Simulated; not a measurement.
# Ag5Sn: results and run times by method

Ag5Sn has 6 atoms, and is taken here with a charge of −1 and with spin multiplicity 1. A run at the RPA@PBE/def2-TZVPD level (256 basis functions) finished in 25 s, on 4 threads of an Arm Neoverse V2, building on an earlier run. Every run below took under a minute.

Neighbour distances: Ag–Sn 2.79 to 2.95 Å, Ag–Ag 2.74 to 3.16 Å. Single points, computed with an electronic-structure code. Settings: no search from other starts. Each one ran with 4 threads of an Arm Neoverse V2.

| Method | Basis | Energy (hartree) | Correlation energy (hartree) | HOMO–LUMO gap (eV) | Wall time | Notes |
| --- | --- | --- | --- | --- | --- | --- |
| BLYP-D4 | def2-TZVPD (256 functions) | −949.33554 | – | 0.70 | 7.0 s | core potential; started from an earlier run |
| PBE-D4 | def2-TZVPD (256 functions) | −949.60722 | – | 0.77 | 7.5 s | core potential; started from an earlier run; also forces |
| r²SCAN-D4 | def2-TZVPD (256 functions) | −949.84942 | – | 0.97 | 15 s | core potential; started from an earlier run |
| HF | STO-3G (162 functions) | −31696.09213 | – | 5.69 | 28 s |  |
| PBE0-D4 | def2-TZVPD (256 functions) | −949.48774 | – | 1.85 | 12 s | core potential; started from an earlier run |
| ωB97X-V | def2-TZVPD (256 functions) | −949.28391 | – | 4.78 | 31 s | core potential; started from an earlier run |
| PBE-QIDH | def2-TZVPD (256 functions) | −948.64133 | – | – | 25 s | 4 frozen orbitals; core potential; started from an earlier run |
| MP2 | def2-TZVPD (256 functions) | −946.91083 | −2.87152 | – | 15 s | 4 frozen orbitals; core potential; started from an earlier run |
| RPA@PBE | def2-TZVPD (256 functions) | −947.57835 | −3.68181 | – | 25 s | 4 frozen orbitals; core potential; started from an earlier run |

No ratio to PBE-D4/def2-TZVPD is drawn for the higher levels, since the runs differ in settings. The highest filled level lies above zero in at least one run, where the extra charge is then held only by the finite basis.

The RPA@PBE/def2-TZVPD run was launched with `dft run in.yaml --threads 4 --pin off --events-out ev --progress --plain --max-ram 4787MiB`.

Times are wall-clock times, each measured once on a host shared with other jobs, which makes it rough. The program was a development build of December 2026, and later builds may differ in speed. The results hold for the settings shown, and need not be converged.
